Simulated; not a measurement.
# FeGa95N96 at 2 levels of theory: results, times and hardware

The system is a supercell of composition FeGa95N96. A run at the r²SCAN level (192 atoms, 1×1×1 shifted k mesh) took 33 s, on one NVIDIA GB300 GPU and 32 threads of an Arm Neoverse V2.

Cell: 192 atoms, edges of 12.731, 16.538 and 10.371 Å, angles of 90°, 11.37 Å³ per atom. Single point with forces, populations and analysis of states, run with an electronic-structure code. Settings: plane waves to 500 eV with PAW; a 1×1×1 shifted k mesh; spin-polarised; symmetry off. r²SCAN took 33 s on one NVIDIA GB300 GPU and 32 threads of an Arm Neoverse V2. Result: gap 2.15 eV, largest force 0.232 eV/Å, net moment 5.00 μB.

Starting cell: 192 atoms, edges of 12.731, 16.538 and 10.371 Å, angles of 90°, 11.37 Å³ per atom. Its atoms' positions may differ from those above. Relaxation of the atoms, run with an electronic-structure code. Further output: populations. Settings: plane waves to 420 eV with PAW; a 1×1×1 shifted k mesh; spin-polarised; symmetry off. PBEsol took 32 s on one NVIDIA GB300 GPU and 32 threads of an Arm Neoverse V2. Result: gap 1.23 eV, net moment 5.00 μB.

The r²SCAN run was launched with `dft run in.yaml --threads 32 --pin off --max-ram 171000MiB --runs-dir r --events-out ev --progress --plain --backend cuda --devices 0,`.

Each time is the wall time of a single run on a shared host, where other jobs can slow it. Other jobs may have used the GPU too. The program was a development build of December 2026, and later builds may differ in speed. With spin, its times can include a search for a lower state. Gaps lie between the cell's highest filled and lowest empty level on the k mesh. Results belong to these settings; their convergence is not shown here.
